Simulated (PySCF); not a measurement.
# How long does PBE0 take for C9H7N?

C9H7N (SMILES C=Cc1ccccc1C#N) has 17 atoms, and is taken here as neutral and with spin multiplicity 1. An NMR calculation at the PBE0/pcSseg-1 level (205 basis functions) needed 39 s in PySCF, on 1 thread of an Arm Neoverse V1. Every run below took under five minutes.

Neighbour distances: C–N 1.15 Å, C–C 1.33 to 1.46 Å, C–H 1.08 Å. NMR calculation, run with PySCF 2.14.0 (with in-house routines). Settings: pcSseg-1 (205 functions); density fitting. PBE0 took 39 s on 1 thread of an Arm Neoverse V1. Result: mean C shielding 54.3 ppm, mean H shielding 24.37 ppm, HOMO–LUMO gap 5.36 eV.

Another geometry was used too. Neighbour distances: C–N 1.16 Å, C–C 1.34 to 1.47 Å, C–H 1.09 Å. TDDFT calculation with polarisability, computed with PySCF 2.14.0 (with in-house routines). Settings: def2-SVPD (256 functions); density fitting; continuum solvent, tetrahydrofuran. CAM-B3LYP (6 singlets) took 2.2 min on 1 thread of an Intel Xeon at 2.5 GHz. Result: lowest singlet excitation 4.66 eV, HOMO–LUMO gap 7.40 eV.

Times are wall-clock times, each measured once on a host shared with other jobs, which makes it rough. The results hold for the settings shown, and need not be converged.
